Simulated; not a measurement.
# Timings for Sc2Al3B: PBEsol and r²SCAN

The system is a crystal of composition Sc2Al3B. A relaxation of cell and atoms at the r²SCAN level (12 atoms, 8×8×6 k mesh) finished in 15 min, on 2 threads of a virtual AMD Turin (Zen 5).

Starting cell: 12 atoms, space group C2, edges of 5.088, 5.088 and 7.195 Å, angles of 90°, 15.52 Å³ per atom. Relaxation of cell and atoms, run with an electronic-structure code. Settings: plane waves to 500 eV with PAW; an 8×8×6 k mesh; no spin polarisation. r²SCAN took 15 min on 2 threads of a virtual AMD Turin (Zen 5). Result: relaxed volume 15.87 Å³/atom, no gap.

Starting cell: 12 atoms, space group C2, edges of 5.065, 5.065 and 7.163 Å, angles of 90°, 15.31 Å³ per atom. Relaxation of cell and atoms, computed with an electronic-structure code. Settings: plane waves to 420 eV with PAW; an 8×8×6 k mesh; no spin polarisation. PBEsol took 7.8 min on 2 threads of an Arm Neoverse V2. Result: relaxed volume 15.61 Å³/atom, no gap.

The r²SCAN run was launched with `dft run input.yaml --threads 2 --pin off --max-ram 5120MiB --backend cpu --events-out ev --progress --plain --runs-dir out`.

Times are wall-clock times, each measured once on a host shared with other jobs, which makes it rough. The times of the program are those of a development build of December 2026. The results hold for the settings shown, and need not be converged.
